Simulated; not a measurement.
# What PBE and HSE06 cost for CsTaGeS5

The system is a periodic cell of composition CsTaGeS5. A run at the HSE06 level (16 atoms, 2×2×2 k mesh) finished in 57 s, on one NVIDIA H100 GPU and 2 threads of an AMD EPYC 7R13 (Zen 3).

Cell: 16 atoms, space group P-1, edges of 7.087, 7.498 and 9.424 Å, angles of 67.4°, 77.9° and 74°, 27.59 Å³ per atom. Single points with forces, stress and bands on a path, run with an electronic-structure code. Settings: no spin polarisation. Hardware for each run: one NVIDIA H100 GPU and 2 threads of an AMD EPYC 7R13 (Zen 3).
- PBE (plane waves to 420 eV with PAW; 4×4×4 mesh): 27 s; gap 1.12 eV, pressure 1.4 GPa, largest force 0.365 eV/Å
- r²SCAN (plane waves to 500 eV with PAW; 4×4×4 mesh): 7.3 s; gap 1.37 eV, pressure 0.0 GPa, largest force 0.002 eV/Å
- HSE06 (plane waves to 420 eV with PAW; 2×2×2 mesh; also fields on a grid): 57 s; gap 1.86 eV, pressure −0.1 GPa, largest force 0.197 eV/Å
- PBE0 (plane waves to 420 eV with PAW; 2×2×2 mesh): 2.2 min; gap 2.56 eV, pressure −0.2 GPa, largest force 0.196 eV/Å

No ratio to PBE is drawn for r²SCAN, HSE06 or PBE0, since the runs differ in settings.

Starting cell: 16 atoms, space group P-1, edges of 7.103, 7.953 and 9.663 Å, angles of 65°, 77.9° and 73.3°, 29.47 Å³ per atom. Relaxation of cell and atoms, run with an electronic-structure code. Settings: plane waves to 500 eV with PAW; a 4×4×4 k mesh; no spin polarisation. r²SCAN took 2.6 min on one NVIDIA H100 GPU and 2 threads of an AMD EPYC 7R13 (Zen 3). Result: relaxed volume 27.59 Å³/atom, gap 1.37 eV.

Times are wall-clock times, each measured once on a host shared with other jobs, which makes it rough. Other jobs may have used the GPU too. The program was a development build of December 2026, and later builds may differ in speed. Gaps are read on the k mesh, which can miss the band edges. The results hold for the settings shown, and need not be converged.
